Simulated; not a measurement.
# What PBE and PBE0 cost for C14H18FLaO

C14H18FLaO has 35 atoms, and is taken here with a charge of −1 and with spin multiplicity 2. A run at the PBE0-D4/def2-TZVP level (644 basis functions) took 14 s, on one NVIDIA H100 GPU and 2 threads of an AMD EPYC 7R13 (Zen 3).

Neighbour distances include: La–F 2.19 Å, La–O 2.57 Å, La–C 2.83 to 3.51 Å, C–O 1.45 to 1.46 Å. Single points, run with an electronic-structure code. Settings: def2-TZVP (644 functions); unrestricted; no search from other starts; density fitting; core potential. Each one ran with one NVIDIA H100 GPU and 2 threads of an AMD EPYC 7R13 (Zen 3).

| Method | Energy (hartree) | Wall time | Notes |
| --- | --- | --- | --- |
| PBE-D4 | −750.54072 | 11 s | started from an earlier run |
| BHLYP-D4 | −750.90176 | 9.0 s | started from an earlier run |
| PBE0-D4 | −750.57470 | 14 s |  |

No ratio to PBE-D4 is drawn for BHLYP-D4 or PBE0-D4, because of different settings or a start from an earlier run. The highest filled level lies above zero in at least one run, where the extra charge is then held only by the finite basis.

The PBE0-D4 run was launched with `dft run in.yaml --threads 2 --pin off --events-out ev --progress --plain --max-ram 32768MiB --backend cuda --devices 0, --max-vram 18GiB`.

Times are wall-clock times, each measured once on a shared host, where other jobs can slow it. Other jobs may have used the GPU too. The program was a development build of December 2026, and later builds may differ in speed. The results hold for the settings shown, and need not be converged.
